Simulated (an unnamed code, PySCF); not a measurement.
The cost of calculations on C4H8S

C4H8S (SMILES CCC1CS1) has 13 atoms, and is taken here as neutral and with spin multiplicity 1. An NMR calculation at the PBE0/pcSseg-1 level (132 basis functions) finished in PySCF.

Neighbour distances: C–S 1.80 to 1.81 Å, C–C 1.48 to 1.53 Å, C–H 1.08 to 1.09 Å. Single points, run with the unnamed code. Hardware for each run: 2 threads of an Intel Xeon at 2.7 GHz.

Method     Basis                     Energy (hartree)  Wall time  Notes
r²SCAN-D4  def2-SVP (114 functions)  −555.04826        1.8 s      no search from other starts
HF         STO-3G (37 functions)     −547.43667        0.24 s

No cost ratio is given, since the runs differ in settings.

Neighbour distances: C–S 1.80 to 1.81 Å, C–C 1.48 to 1.53 Å, C–H 1.08 to 1.09 Å. NMR calculation with field gradients, computed with PySCF 2.14.0 (with in-house routines). Settings: pcSseg-1 (132 functions); density fitting; PBE0. Result: mean C shielding 157.5 ppm, mean H shielding 30.05 ppm, HOMO–LUMO gap 6.90 eV.

The r²SCAN-D4/def2-SVP run was launched with:
    dft run input.yaml --threads 2 --pin off --max-ram 4350MiB --events-out events.jsonl --progress --plain --runs-dir runs

Each time is the wall time of a single run on a host shared with other jobs, which makes it rough. The unnamed code was a development build of December 2026, and later builds may differ in speed. Unless noted, its times include a search for a lower state from other starts. Results belong to these settings; their convergence is not shown here.
